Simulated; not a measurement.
# How long does CCSD(T) take for CH6NO2Sc?

CH6NO2Sc has 11 atoms, and is taken here with a charge of +1 and with spin multiplicity 2. A run at the CCSD(T)/def2-TZVPP level (272 basis functions) needed 15 s, on one NVIDIA H100 GPU and 2 threads of an AMD EPYC 7R13 (Zen 3). Every run below took under a minute.

Neighbour distances include: Sc–O 1.87 to 1.88 Å, Sc–N 1.99 Å, C–O 1.38 Å, O–H 0.95 Å. Single points, run with an electronic-structure code. Settings: unrestricted. Hardware for each run: one NVIDIA H100 GPU and 2 threads of an AMD EPYC 7R13 (Zen 3).

| Method | Basis | Energy (hartree) | Correlation energy (hartree) | Wall time | Notes |
| --- | --- | --- | --- | --- | --- |
| PBE-D4 | def2-TZVPP (272 functions) | −1007.08361 | – | 16 s |  |
| r²SCAN-D4 | def2-TZVPP (272 functions) | −1007.41550 | – | 8.6 s |  |
| B3LYP-D4 | def2-TZVPP (272 functions) | −1007.60200 | – | 7.5 s |  |
| PBE0-D4 | def2-TZVPP (272 functions) | −1007.10385 | – | 5.5 s |  |
| ωB97M-V | def2-TZVPP (272 functions) | −1007.42107 | – | 12 s |  |
| B2PLYP | def2-TZVPP (272 functions) | −1007.22996 | – | 9.0 s | 9 frozen orbitals |
| MP2 | def2-QZVPP (501 functions) | −1006.54983 | −1.22583 | 15 s | 9 frozen orbitals |
| CCSD(T) | def2-TZVPP (272 functions) | −1006.50095 | −1.20223 | 15 s | 9 frozen orbitals |

No ratio to PBE-D4/def2-TZVPP is drawn for the higher levels, because of different settings or searches for a lower state.

The CCSD(T)/def2-TZVPP run was launched with `dft run in.yaml --threads 2 --pin off --events-out ev --progress --plain --max-ram 22528MiB --backend cuda --devices 0, --max-vram 18GiB`.

Times are wall-clock times, each measured once on a host shared with other jobs, which makes it rough. Other jobs may have used the GPU too. The program was a development build of December 2026, and later builds may differ in speed. Unless noted, its times include a search for a lower state from other starts. The results hold for the settings shown, and need not be converged.
